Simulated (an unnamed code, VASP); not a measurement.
# The cost of calculations on Ga2AsN

The system is a crystal of composition Ga2AsN. A run at the HSE06 level (8 atoms, 4×2×4 k mesh) finished in 45 s in the unnamed code, on one NVIDIA H100 GPU and 2 threads of an AMD EPYC 7R13 (Zen 3).

Cell: 8 atoms, space group Pmc2_1, edges of 3.584, 6.223 and 5.866 Å, angles of 90°, 16.36 Å³ per atom. Single points with forces, stress and bands on a path, run with the unnamed code. Settings: no spin polarisation.

| Method | Basis | k mesh | Gap (eV) | Pressure (GPa) | Largest force (eV/Å) | Wall time | Hardware |
| --- | --- | --- | --- | --- | --- | --- | --- |
| PBE | PAW, 420 eV | 8×4×4 | none | 3.9 | 0.087 | 27 s | 2 threads, AMD EPYC 7R13 (Zen 3) |
| r²SCAN | PAW, 500 eV | 8×4×4 | none | 0.0 | 0.008 | 33 s | 2 threads, AMD EPYC 7R13 (Zen 3) |
| HSE06 | PAW, 420 eV | 4×2×4 | 0.11 | 0.2 | 0.072 | 45 s | 1 × NVIDIA H100 + 2 threads, AMD EPYC 7R13 (Zen 3) |

No ratio to PBE is drawn for r²SCAN or HSE06, since the runs differ in hardware or settings.

Starting cell: 8 atoms, space group Pmc2_1, edges of 3.626, 6.321 and 5.927 Å, angles of 90°, 16.98 Å³ per atom. Relaxation of cell and atoms, run with VASP 6.6.1. Settings: plane waves to 660 eV with PAW (As, Ga_d, N); a 6×4×4 k mesh; no spin polarisation; r²SCAN. Result: relaxed volume 16.41 Å³/atom, no gap.

r²SCAN includes a first relaxation with PBE.

Each step of the r²SCAN (VASP) run was launched with `mpirun -np 1 vasp_std > vasp.out`.

Each time is the wall time of a single run on a shared host, where other jobs can slow it. Other jobs may have used the GPU too. The times of the unnamed code are those of a development build of December 2026. Gaps are read on the k mesh, which can miss the band edges. Results belong to these settings; their convergence is not shown here.
